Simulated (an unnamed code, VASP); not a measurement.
LaAl: results and run times by method

The system is a periodic cell of composition LaAl. A run at the r²SCAN level (32 atoms, 3×3×3 k mesh) needed 12 s in the unnamed code, on 8 threads of an Intel Xeon 6975P-C (Granite Rapids).

Cell: 32 atoms, space group Cmcm, edges of 9.535, 9.535 and 10.952 Å, angles of 107.8°, 107.8° and 107.3°, 25.45 Å³ per atom. Single point with forces, stress and fields on a grid, run with VASP 6.6.1. Settings: plane waves to 500 eV with PAW (Al, La); a 3×3×3 k mesh; no spin polarisation; PBEsol. Result: no gap, pressure 0.0 GPa, largest force 0.022 eV/Å.

Another cell: 32 atoms, space group Cmcm, edges of 9.684, 9.684 and 11.091 Å, angles of 107.9°, 107.9° and 107.1°, 26.56 Å³ per atom. Single point with forces and stress, run with the unnamed code. Settings: plane waves to 500 eV with PAW; a 3×3×3 k mesh; no spin polarisation. r²SCAN took 12 s on 8 threads of an Intel Xeon 6975P-C (Granite Rapids). Result: no gap, pressure 0.0 GPa, largest force 0.025 eV/Å.

The r²SCAN run was launched with:
    dft run input.yaml --threads 8 --pin off --max-ram 14336MiB --backend cpu --events-out ev --progress --plain --runs-dir out

Times are wall-clock times, each measured once on a host shared with other jobs, which makes it rough. The unnamed code was a development build of December 2026, and later builds may differ in speed. The results hold for the settings shown, and need not be converged.
